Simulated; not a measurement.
# ZnBSi2H7: results and run times by method

ZnBSi2H7 has 11 atoms, and is taken here as neutral and with spin multiplicity 1. A run at the r²SCAN-D4/def2-SVP level (116 basis functions) took 3.3 s, on 2 threads of an Arm Neoverse V1. Every run below took under ten seconds.

Neighbour distances include: Zn–Si 2.83 Å, Si–Si 2.33 Å, B–Si 1.93 Å, Si–H 1.47 to 1.48 Å. Single points, computed with an electronic-structure code. Hardware for each run: 2 threads of an Arm Neoverse V1.

| Method | Basis | Energy (hartree) | Wall time | Notes |
| --- | --- | --- | --- | --- |
| r²SCAN-D4 | def2-SVP (116 functions) | −2386.80830 | 3.3 s | no search from other starts |
| HF | STO-3G (48 functions) | −2356.78515 | 2.5 s |  |

No ratio is drawn from the two times, since the runs differ in settings.

The r²SCAN-D4/def2-SVP run was launched with `dft run input.yaml --threads 2 --pin off --max-ram 4350MiB --events-out events.jsonl --progress --plain --runs-dir runs`.

Each time is the wall time of a single run on a host shared with other jobs, which makes it rough. The program was a development build of December 2026, and later builds may differ in speed. Unless noted, its times include a search for a lower state from other starts. The results hold for the settings shown, and need not be converged.
